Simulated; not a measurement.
# How long does CCSD(T) take for CH6AlFO2Si?

CH6AlFO2Si has 12 atoms, and is taken here with a charge of +1 and with spin multiplicity 2. A run at the CCSD(T)/def2-TZVPP level (292 basis functions) needed 45 s, on one NVIDIA H100 GPU and 2 threads of an AMD EPYC 7R13 (Zen 3). Every run below took under a minute.

Neighbour distances include: Al–F 1.64 Å, Si–O 1.63 Å, Al–O 1.67 Å, C–O 1.40 Å. Single points, run with an electronic-structure code. Settings: unrestricted. Each run used one NVIDIA H100 GPU and 2 threads of an AMD EPYC 7R13 (Zen 3).

| Method | Basis | Energy (hartree) | Correlation energy (hartree) | Wall time | Notes |
| --- | --- | --- | --- | --- | --- |
| PBE-D4 | def2-TZVPP (292 functions) | −823.33109 | – | 22 s |  |
| r²SCAN-D4 | def2-TZVPP (292 functions) | −823.73696 | – | 32 s |  |
| B3LYP-D4 | def2-TZVPP (292 functions) | −823.97925 | – | 26 s |  |
| PBE0-D4 | def2-TZVPP (292 functions) | −823.36942 | – | 15 s |  |
| ωB97M-V | def2-TZVPP (292 functions) | −823.76477 | – | 46 s |  |
| B2PLYP | def2-TZVPP (292 functions) | −823.47937 | – | 42 s | 14 frozen orbitals |
| MP2 | def2-QZVPP (548 functions) | −822.55041 | −1.11353 | 38 s | 14 frozen orbitals |
| CCSD(T) | def2-TZVPP (292 functions) | −822.52035 | −1.11525 | 45 s | 14 frozen orbitals |

No ratio to PBE-D4/def2-TZVPP is drawn for the higher levels, because of different settings or searches for a lower state. A busy host probably lengthened the runs of PBE-D4/def2-TZVPP, PBE0-D4/def2-TZVPP and CCSD(T)/def2-TZVPP.

The CCSD(T)/def2-TZVPP run was launched with `dft run in.yaml --threads 2 --pin off --events-out ev --progress --plain --max-ram 32768MiB --backend cuda --devices 0, --max-vram 18GiB`.

Times are wall-clock times, each measured once on a host shared with other jobs, which makes it rough. Other jobs may have used the GPU too. The times of the program are those of a development build of December 2026. Unless noted, its times include a search for a lower state from other starts. Results belong to these settings; their convergence is not shown here.
